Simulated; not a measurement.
# C2H3OSi at 6 levels of theory: results, times and hardware

C2H3OSi has 7 atoms, and is taken here with a charge of +1 and with spin multiplicity 1. A run at the CCSD(T)/def2-TZVPP level (177 basis functions) needed 38 s, on 2 threads of an Arm Neoverse V1. Every run below took under a minute.

Neighbour distances include: Si–O 1.79 Å, Si–C 1.87 Å, C–O 1.27 Å, C–C 1.44 Å. Single points, computed with an electronic-structure code. Settings: def2-TZVPP (177 functions). Hardware for each run: 2 threads of an Arm Neoverse V1.

| Method | Energy (hartree) | Correlation energy (hartree) | HOMO–LUMO gap (eV) | Wall time | Notes |
| --- | --- | --- | --- | --- | --- |
| PBE-D4 | −442.14944 | – | – | 2.1 s |  |
| r²SCAN-D4 | −442.35599 | – | – | 4.2 s |  |
| B3LYP-D4 | −442.49910 | – | – | 3.0 s |  |
| PBE0-D4 | −442.17505 | – | 5.06 | 2.7 s |  |
| ωB97M-V | −442.40571 | – | – | 8.0 s |  |
| CCSD(T) | −441.72246 | −0.67971 | – | 38 s | 8 frozen orbitals |

On like hardware and at like settings, r²SCAN-D4 took about 2.0 times as long as PBE-D4, ωB97M-V about 3.8 times and CCSD(T) about 18 times.

The CCSD(T) run was launched with `dft run in.yaml --threads 2 --pin off --events-out ev --progress --plain --max-ram 4352MiB`.

Times are wall-clock times, each measured once on a host shared with other jobs, which makes it rough. The program was a development build of December 2026, and later builds may differ in speed. Unless noted, its times include a search for a lower state from other starts. Results belong to these settings; their convergence is not shown here.
